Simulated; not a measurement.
# Timings for C6H16Sn: PBE, B3LYP and more

C6H16Sn has 23 atoms, and is taken here as neutral and with spin multiplicity 3, which need not be its ground state. A run at the B3LYP-D4/def2-TZVP level (332 basis functions) needed 27 s, on 4 threads of an Intel Xeon at 2.5 GHz.

Neighbour distances: Sn–C 2.16 to 2.17 Å, C–C 1.53 Å, Sn–H 1.73 Å, C–H 1.10 to 1.11 Å. Single points, run with an electronic-structure code. Settings: def2-TZVP (332 functions); unrestricted; no search from other starts; core potential. Hardware for each run: 4 threads of an Intel Xeon at 2.5 GHz.
- PBE-D4 (started from an earlier run): 21 s; energy −452.09160 hartree
- r²SCAN-D4 (started from an earlier run): 40 s; energy −452.35263 hartree
- B3LYP-D4 (density fitting; also forces): 27 s; energy −452.53932 hartree, dipole 1.59 D
- PBE0-D4: 78 s; energy −452.13709 hartree

No ratio to PBE-D4 is drawn for r²SCAN-D4, B3LYP-D4 or PBE0-D4, because of different settings or a start from an earlier run.

The B3LYP-D4 run was launched with `dft run in.yaml --threads 4 --pin off --events-out ev --progress --plain --max-ram 4787MiB`.

Each time is the wall time of a single run on a shared host, where other jobs can slow it. The times of the program are those of a development build of December 2026. The results hold for the settings shown, and need not be converged.
